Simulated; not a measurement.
# The cost of calculations on ZrSn7O16

The system is a supercell of composition ZrSn7O16 with a charge of −1 per cell. A run at the HSE06 level (24 atoms, 1×1×1 shifted k mesh) finished in 21 s, on 8 threads of an Intel Xeon 6975P-C (Granite Rapids), building on an earlier run. Every run below took under a minute.

Cell: 24 atoms, edges of 6.827, 6.827 and 6.476 Å, angles of 90°, 12.58 Å³ per atom. Single points with forces, computed with an electronic-structure code. Settings: a 1×1×1 shifted k mesh; spin-polarised; total moment held. Each one ran with 8 threads of an Intel Xeon 6975P-C (Granite Rapids).

| Method | Basis | Gap (eV) | Largest force (eV/Å) | Net moment (μB) | Wall time | Notes |
| --- | --- | --- | --- | --- | --- | --- |
| PBE | PAW (an earlier set), 550 eV | 0.10 | 0.021 | 1.00 | 2.6 s |  |
| r²SCAN | PAW (an earlier set), 500 eV | 0.17 | 0.273 | 1.00 | 4.9 s |  |
| HSE06 | PAW (an earlier set), 420 eV | 0.70 | 0.263 | 1.00 | 21 s | started from an earlier run; also populations, field gradients and analysis of states |

No ratio to PBE is drawn for r²SCAN or HSE06, since the runs differ in settings. At one k point in this cell, the results of HSE06 may be off.

The HSE06 run was launched with `dft run input.yaml --threads 8 --pin off --max-ram 18841MiB --backend cpu --events-out ev --progress --plain --runs-dir out`.

Times are wall-clock times, each measured once on a host shared with other jobs, which makes it rough. The program was a development build of December 2026, and later builds may differ in speed. With spin, its times can include a search for a lower state. Gaps lie between the cell's highest filled and lowest empty level on the k mesh. The 1×1×1 mesh is coarse, and a denser one would cost more. The results hold for the settings shown, and need not be converged.
